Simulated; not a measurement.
# C2H2AlFMg at 2 levels of theory: results, times and hardware

C2H2AlFMg (SMILES [F][AlH][C]#[C][MgH]) has 7 atoms, and is taken here as neutral and with spin multiplicity 3, which need not be its ground state. A run at the PBE0/def2-TZVPD level (210 basis functions) needed 62 s, on 1 thread of an AMD EPYC (Zen 3). Every run below took under five minutes.

Neighbour distances include: Al–F 1.66 Å, Al–C 1.89 Å, Mg–C 2.04 Å, C–C 1.24 Å. Single point, computed with an electronic-structure code. Settings: def2-TZVPD (210 functions); unrestricted. PBE0 took 62 s on 1 thread of an AMD EPYC (Zen 3). Result: energy −619.29678 hartree.

Another geometry was used too. Neighbour distances include: Al–F 1.65 Å, Al–C 1.93 Å, Mg–C 2.07 Å, C–C 1.22 Å. Single point, run with an electronic-structure code. Settings: def2-SVP (88 functions); unrestricted; no search from other starts. r²SCAN-D4 took 26 s on 1 thread of an AMD EPYC (Zen 3). Result: energy −619.19451 hartree.

The PBE0/def2-TZVPD run was launched with `dft run input.yaml --threads 1 --pin off --max-ram 2610MiB --events-out events.jsonl --progress --plain --runs-dir runs`.

Times are wall-clock times, each measured once on a host shared with other jobs, which makes it rough. The program was a development build of December 2026, and later builds may differ in speed. Unless noted, its times include a search for a lower state from other starts. The results hold for the settings shown, and need not be converged.
